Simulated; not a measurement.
C7H10O at 2 levels of theory: results, times and hardware

C7H10O (SMILES C#CCC(C)C(C)=O) has 18 atoms, and is taken here as neutral and with spin multiplicity 3, which need not be its ground state. A run at the PBE0/def2-SVPD level (243 basis functions) took 47 s, on 2 threads of an Intel Xeon at 2.5 GHz (Skylake/Cascade Lake).

Neighbour distances: C–O 1.21 Å, C–C 1.21 to 1.54 Å, C–H 1.07 to 1.10 Å. Single point, run with an electronic-structure code. Settings: def2-SVPD (243 functions); unrestricted. PBE0 took 47 s on 2 threads of an Intel Xeon at 2.5 GHz (Skylake/Cascade Lake). Result: energy −347.13409 hartree.

Another geometry was used too. Neighbour distances: C–O 1.20 Å, C–C 1.20 to 1.54 Å, C–H 1.05 to 1.09 Å. Single point, computed with an electronic-structure code. Settings: def2-SVP (162 functions); unrestricted; no search from other starts. r²SCAN-D4 took 18 s on 2 threads of an Intel Xeon at 2.5 GHz (Skylake/Cascade Lake). Result: energy −347.31766 hartree.

The PBE0/def2-SVPD run was launched with:
    dft run input.yaml --threads 2 --pin off --max-ram 5220MiB --events-out events.jsonl --progress --plain --runs-dir runs

Times are wall-clock times, each measured once on a host shared with other jobs, which makes it rough. The program was a development build of December 2026, and later builds may differ in speed. Unless noted, its times include a search for a lower state from other starts. The results hold for the settings shown, and need not be converged.
